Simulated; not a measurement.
# Ti23SbO48: results and run times by method

The system is a supercell of composition Ti23SbO48 with a charge of +1 per cell. A run at the HSE06 level (72 atoms, 1×1×1 shifted k mesh) needed 18 s, on one NVIDIA GB200 GPU and 8 threads of an Arm Neoverse V2. Every run below took under a minute.

Cell: 72 atoms, edges of 9.183, 9.183 and 8.817 Å, angles of 90°, 10.33 Å³ per atom. Single point with forces, populations and analysis of states, run with an electronic-structure code. Settings: plane waves to 420 eV with PAW; a 1×1×1 shifted k mesh; no spin polarisation; symmetry off. HSE06 took 18 s on one NVIDIA GB200 GPU and 8 threads of an Arm Neoverse V2. Result: gap 3.77 eV, largest force 0.411 eV/Å.

Starting cell: 72 atoms, edges of 9.183, 9.183 and 8.817 Å, angles of 90°, 10.33 Å³ per atom. Its atoms' positions may differ from those above. Relaxation of the atoms, computed with an electronic-structure code. Further output: populations. Settings: plane waves to 420 eV with PAW; a 1×1×1 shifted k mesh; no spin polarisation; symmetry off. PBEsol took 5.1 s on one NVIDIA GB200 GPU and 8 threads of an Arm Neoverse V2. Result: gap 2.17 eV.

The HSE06 run was launched with `dft run in.yaml --threads 8 --pin off --max-ram 118750MiB --runs-dir r --events-out ev --progress --plain --backend cuda --devices 0, --max-vram 170GiB`.

Times are wall-clock times, each measured once on a host shared with other jobs, which makes it rough. Other jobs may have used the GPU too. The program was a development build of December 2026, and later builds may differ in speed. Gaps lie between the cell's highest filled and lowest empty level on the k mesh. The 1×1×1 mesh is coarse, and a denser one would cost more. The results hold for the settings shown, and need not be converged.
